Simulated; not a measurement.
Timings for CH4AlF2N: HF and r²SCAN

CH4AlF2N has 9 atoms, and is taken here as neutral and with spin multiplicity 1. A run at the r²SCAN-D4/def2-SVP level (94 basis functions) needed 6.3 s, on 1 thread of an AMD EPYC (Zen 3). Every run below took under ten seconds.

Neighbour distances include: Al–F 1.65 to 2.14 Å, Al–N 1.81 Å, C–F 1.41 Å, C–N 1.43 Å. Single points, computed with an electronic-structure code. Each run used 1 thread of an AMD EPYC (Zen 3).

Method     Basis                    Energy (hartree)  HOMO–LUMO gap (eV)  Wall time  Notes
r²SCAN-D4  def2-SVP (94 functions)  −536.99881        5.47                6.3 s      no search from other starts
HF         STO-3G (33 functions)    −528.63636        –                   1.1 s

No ratio is drawn from the two times, since the runs differ in settings.

The r²SCAN-D4/def2-SVP run was launched with:
    dft run input.yaml --threads 1 --pin off --max-ram 2610MiB --events-out events.jsonl --progress --plain --runs-dir runs

Times are wall-clock times, each measured once on a shared host, where other jobs can slow it. The times of the program are those of a development build of December 2026. Unless noted, its times include a search for a lower state from other starts. Results belong to these settings; their convergence is not shown here.
